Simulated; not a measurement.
# What PBE and MP2 cost for V4O3

V4O3 has 7 atoms, and is taken here as neutral and with spin multiplicity 1. A run at the MP2/def2-TZVP level (273 basis functions) took 3.0 min, on 4 threads of an Arm Neoverse V2, building on an earlier run. Every run below took under five minutes.

Neighbour distances: V–V 2.22 to 2.41 Å, V–O 1.78 to 1.81 Å. Single points, computed with an electronic-structure code. Settings: def2-TZVP (273 functions); no search from other starts; started from an earlier run. Hardware for each run: 4 threads of an Arm Neoverse V2.

| Method | Energy (hartree) | Correlation energy (hartree) | HOMO–LUMO gap (eV) | Dipole (D) | Wall time | Notes |
| --- | --- | --- | --- | --- | --- | --- |
| LDA | −3991.97568 | – | 0.37 | – | 3.5 s |  |
| PBE-D4 | −4000.91773 | – | 0.39 | 2.79 | 7.0 s | also forces |
| r²SCAN-D4 | −4001.73405 | – | 0.50 | – | 15 s |  |
| BHLYP-D4 | −4001.35454 | – | 3.82 | – | 1.8 min |  |
| PBE0-D4 | −4000.73953 | – | 1.85 | – | 24 s |  |
| PBE-QIDH | −4000.10634 | – | – | – | 52 s | 23 frozen orbitals |
| MP2 | −3998.39271 | −2.58760 | – | – | 3.0 min | 23 frozen orbitals |

No ratio to PBE-D4 is drawn for the higher levels, since the runs differ in settings.

The MP2 run was launched with `dft run in.yaml --threads 4 --pin off --events-out ev --progress --plain --max-ram 4787MiB`.

Times are wall-clock times, each measured once on a host shared with other jobs, which makes it rough. The program was a development build of December 2026, and later builds may differ in speed. Results belong to these settings; their convergence is not shown here.
